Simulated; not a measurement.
# CH4F3OSi: results and run times by method

CH4F3OSi (SMILES F[C-](F)F.O[SiH3]) has 10 atoms, and is taken here with a charge of −1 and with spin multiplicity 1. A run at the RPA@PBE/def2-SVP level (108 basis functions) took 11 s, on 1 thread of an Intel Xeon at 2.5 GHz (Skylake/Cascade Lake).

Neighbour distances: Si–O 1.65 Å, C–F 1.42 Å, Si–H 1.48 to 1.49 Å, O–H 0.96 Å. No bond of normal length joins SiH4O and CF3, which come within 2.99 Å. Single points, computed with an electronic-structure code. Settings: def2-SVP (108 functions). Hardware for each run: 1 thread of an Intel Xeon at 2.5 GHz (Skylake/Cascade Lake).

| Method | Energy (hartree) | Correlation energy (hartree) | Wall time | Notes |
| --- | --- | --- | --- | --- |
| PBE-D4 | −703.75950 | – | 4.8 s |  |
| RPBE | −704.24656 | – | 5.1 s |  |
| B3LYP | −704.34284 | – | 6.0 s |  |
| HSE06 | −703.76226 | – | 6.3 s |  |
| ωB97M-V | −704.17809 | – | 23 s |  |
| B2PLYP | −703.85983 | – | 10 s | 10 frozen orbitals |
| MP2 | −702.82821 | −0.97825 | 3.6 s | 10 frozen orbitals |
| RPA@PBE | −703.28654 | −1.51000 | 11 s | 10 frozen orbitals |

On like hardware and at like settings, ωB97M-V took about 4.7 times as long as PBE-D4, B2PLYP about 2.1 times and MP2 about 0.75 times. A ratio under one can come from fewer iterations or a quieter host. No ratio to PBE-D4 is drawn for RPA@PBE, because of searches for a lower state.

The RPA@PBE run was launched with `dft run job.yaml --threads 1 --pin off --max-ram 2610MiB --events-out events.jsonl --progress --plain --runs-dir runs`.

Times are wall-clock times, each measured once on a shared host, where other jobs can slow it. The program was a development build of December 2026, and later builds may differ in speed. Unless noted, its times include a search for a lower state from other starts. The results hold for the settings shown, and need not be converged.
